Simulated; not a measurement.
Ga16SiAs14 at 3 levels of theory: results, times and hardware

The system is a supercell of composition Ga16SiAs14. A run at the HSE06 level (31 atoms, 1×1×1 shifted k mesh) needed 23 s, on one NVIDIA H100 GPU and 2 threads of an AMD EPYC 7R13 (Zen 3), building on an earlier run. Every run below took under a minute.

Cell: 31 atoms, edges of 9.812 Å, angles of 109.5°, 23.46 Å³ per atom. Single points with forces, computed with an electronic-structure code. Settings: a 1×1×1 shifted k mesh; no spin polarisation. Each one ran with one NVIDIA H100 GPU and 2 threads of an AMD EPYC 7R13 (Zen 3).

Method  Basis                         Gap (eV)  Largest force (eV/Å)  Wall time  Notes
PBE     PAW (an earlier set), 550 eV  1.30      0.022                 6.1 s
r²SCAN  PAW (an earlier set), 500 eV  1.51      0.244                 5.7 s
HSE06   PAW (an earlier set), 420 eV  –         0.230                 23 s       started from an earlier run; also populations and analysis of states

No ratio to PBE is drawn for r²SCAN or HSE06, since the runs differ in settings. At one k point in this cell, the results of HSE06 may be off.

Each time is the wall time of a single run on a host shared with other jobs, which makes it rough. Other jobs may have used the GPU too. The times of the program are those of a development build of December 2026. Gaps lie between the cell's highest filled and lowest empty level on the k mesh. The 1×1×1 mesh is coarse, and a denser one would cost more. Results belong to these settings; their convergence is not shown here.
